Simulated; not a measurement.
# What PBE and PBE0 cost for K2I2

K2I2 has 4 atoms, and is taken here with a charge of +1 and with spin multiplicity 2. A run at the PBE0-D4/def2-TZVP level (166 basis functions) needed 7.0 s, on 4 threads of an Arm Neoverse V1, building on an earlier run.

Neighbour distances: I–I 3.30 Å, K–I 3.45 Å. Single points, run with an electronic-structure code. Settings: def2-TZVP (166 functions); unrestricted; no search from other starts; core potential; started from an earlier run. Each run used 4 threads of an Arm Neoverse V1.

| Method | Energy (hartree) | Wall time |
| --- | --- | --- |
| PBE-D4 | −1794.78007 | 4.0 s |
| PBE0-D4 | −1794.92987 | 7.0 s |

No cost ratio is given, because of a start from an earlier run.

The PBE0-D4 run was launched with `dft run in.yaml --threads 4 --pin off --events-out ev --progress --plain --max-ram 3916MiB`.

Times are wall-clock times, each measured once on a host shared with other jobs, which makes it rough. The program was a development build of December 2026, and later builds may differ in speed. The results hold for the settings shown, and need not be converged.
